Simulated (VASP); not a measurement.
# Pt3InC at 2 levels of theory: results, times and hardware

The system is a crystal of composition Pt3InC. A relaxation of cell and atoms at the r²SCAN level (5 atoms, 5×5×5 k mesh) took 3.7 min in VASP, with 1 MPI rank on an Intel Xeon. Every run below took under five minutes.

Starting cell: 5 atoms, space group Pm-3m, edges of 4.223 Å, angles of 90°, 15.06 Å³ per atom. Relaxation of cell and atoms, computed with VASP 6.6.1. Settings: plane waves to 600 eV with PAW (C, In_d, Pt); a 5×5×5 k mesh; no spin polarisation. r²SCAN took 3.7 min with 1 MPI rank on an Intel Xeon. Result: relaxed volume 15.11 Å³/atom, no gap.

The time of r²SCAN includes a first step with PBE, which took 19 s.

Another cell: 5 atoms, space group Pm-3m, edges of 4.259 Å, angles of 90°, 15.45 Å³ per atom. Single point with fields on a grid, computed with VASP 6.6.1. Settings: plane waves to 520 eV with PAW (C, In_d, Pt); a 6×6×6 k mesh; no spin polarisation. LDA took 18 s with 1 MPI rank on an Intel Xeon Platinum 8559C (Emerald Rapids). Result: no gap, pressure −11.8 GPa.

Each step of the r²SCAN run was launched with `mpirun -np 1 vasp_std > vasp.out`.

Times are wall-clock times, each measured once on a shared host, where other jobs can slow it. Results belong to these settings; their convergence is not shown here.
